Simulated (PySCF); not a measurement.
# What M06-L and B3LYP cost for EuNH3

EuNH3 has 5 atoms, and is taken here with a charge of +2 and with spin multiplicity 1. A run at the B3LYP level (60 basis functions) took 2.5 s in PySCF, on 2 threads of an Arm Neoverse N1, building on an earlier run. Every run below took under ten seconds.

Neighbour distances: Eu–N 2.58 Å, N–H 1.03 Å. Single points with forces, computed with PySCF 2.14.0. Settings: Eu lcecp-0-SVP with ECP53, N def2-SVP, H def2-SVP (60 functions); density fitting; 7 f electrons in the core, outside the multiplicity; started from an earlier run. Each run used 2 threads of an Arm Neoverse N1.

| Method | Energy (hartree) | HOMO–LUMO gap (eV) | Wall time |
| --- | --- | --- | --- |
| M06-L | −85.34720 | 6.90 | 3.9 s |
| B3LYP | −85.34607 | 7.49 | 2.5 s |

No ratio is drawn from the two times, because of a start from an earlier run.

The B3LYP run was launched with `OMP_NUM_THREADS=2 python run.py`.

Each time is the wall time of a single run on a shared host, where other jobs can slow it. The results hold for the settings shown, and need not be converged.
